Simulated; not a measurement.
# How long does CCSD(T) take for CH4AlN?

CH4AlN (SMILES N=[CH][AlH2]) has 7 atoms, and is taken here as neutral and with spin multiplicity 1. A run at the CCSD(T)/def2-TZVPP level (160 basis functions) took 11 s, on 2 threads of an Arm Neoverse V2. Every run below took under a minute.

Neighbour distances include: Al–C 1.98 Å, C–N 1.28 Å, Al–H 1.58 to 1.59 Å, N–H 1.03 Å. Single points, computed with an electronic-structure code. Each run used 2 threads of an Arm Neoverse V2.

| Method | Basis | Energy (hartree) | Correlation energy (hartree) | HOMO–LUMO gap (eV) | Dipole (D) | Wall time | Notes |
| --- | --- | --- | --- | --- | --- | --- | --- |
| BLYP-D4 | def2-TZVPP (160 functions) | −337.66318 | – | 2.73 | – | 1.1 s |  |
| revPBE-D4 | def2-TZVPP (160 functions) | −337.61494 | – | 2.76 | – | 1.1 s |  |
| B97M-V | def2-TZVPP (160 functions) | −337.62035 | – | 3.29 | – | 4.9 s |  |
| r²SCAN-D4 | def2-TZVPP (160 functions) | −337.59537 | – | 3.18 | 1.79 | 2.6 s | also forces |
| HSE06-D4 | def2-TZVPP (160 functions) | −337.44088 | – | 4.18 | – | 1.4 s |  |
| PBE0-D4 | def2-TZVPP (160 functions) | −337.45250 | – | 4.96 | – | 1.4 s |  |
| r²SCAN0-D4 | def2-TZVPP (160 functions) | −337.57726 | – | 5.27 | – | 2.5 s |  |
| PBE-QIDH | def2-TZVPP (160 functions) | −337.34493 | – | – | – | 2.2 s | 7 frozen orbitals |
| MP2 | def2-QZVPP (304 functions) | −337.04420 | −0.47219 | – | – | 7.5 s | 7 frozen orbitals |
| RPA@PBE | def2-TZVPP (160 functions) | −337.28732 | −0.76109 | – | – | 2.5 s | 7 frozen orbitals |
| CCSD(T) | def2-TZVPP (160 functions) | −337.05212 | −0.49173 | – | – | 11 s | 7 frozen orbitals |

On like hardware and at like settings, PBE-QIDH/def2-TZVPP took about 1.9 times as long as BLYP-D4/def2-TZVPP, RPA@PBE/def2-TZVPP about 2.1 times and CCSD(T)/def2-TZVPP about 9.1 times. No ratio to BLYP-D4/def2-TZVPP is drawn for r²SCAN-D4/def2-TZVPP or MP2/def2-QZVPP, since the runs differ in settings.

The CCSD(T)/def2-TZVPP run was launched with `dft run in.yaml --threads 2 --pin off --events-out ev --progress --plain --max-ram 4352MiB`.

Each time is the wall time of a single run on a host shared with other jobs, which makes it rough. The program was a development build of December 2026, and later builds may differ in speed. Unless noted, its times include a search for a lower state from other starts. Results belong to these settings; their convergence is not shown here.
